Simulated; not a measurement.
# Si2Se2: results and run times by method

Si2Se2 has 4 atoms, and is taken here as neutral and with spin multiplicity 1. A run at the CCSD(T)/def2-TZVPP level (180 basis functions) finished in 21 s, on 4 threads of an Arm Neoverse V1, building on an earlier run. Every run below took under a minute.

Neighbour distances: Se–Se 2.35 Å, Si–Se 2.46 Å, Si–Si 2.42 Å. Single points, computed with an electronic-structure code. Settings: no search from other starts; started from an earlier run. Each one ran with 4 threads of an Arm Neoverse V1.

| Method | Basis | Energy (hartree) | Correlation energy (hartree) | HOMO–LUMO gap (eV) | Dipole (D) | Wall time | Notes |
| --- | --- | --- | --- | --- | --- | --- | --- |
| BLYP-D4 | def2-TZVP (170 functions) | −5382.23914 | – | 1.58 | – | 1.9 s |  |
| PBE-D4 | def2-TZVP (170 functions) | −5381.15593 | – | 1.62 | 0.32 | 2.0 s | also forces |
| r²SCAN-D4 | def2-TZVP (170 functions) | −5382.07037 | – | 1.87 | – | 4.5 s |  |
| PBE0-D4 | def2-TZVP (170 functions) | −5381.34794 | – | 3.42 | – | 3.2 s |  |
| r²SCANh-D4 | def2-TZVP (170 functions) | −5382.05926 | – | 2.54 | – | 5.5 s |  |
| CCSD(T) | def2-TZVPP (180 functions) | −5378.37781 | −0.80274 | – | – | 21 s | 28 frozen orbitals |

No ratio to PBE-D4/def2-TZVP is drawn for the higher levels, since the runs differ in settings.

The CCSD(T)/def2-TZVPP run was launched with `dft run in.yaml --threads 4 --pin off --events-out ev --progress --plain --max-ram 4787MiB`.

Times are wall-clock times, each measured once on a shared host, where other jobs can slow it. The times of the program are those of a development build of December 2026. The results hold for the settings shown, and need not be converged.
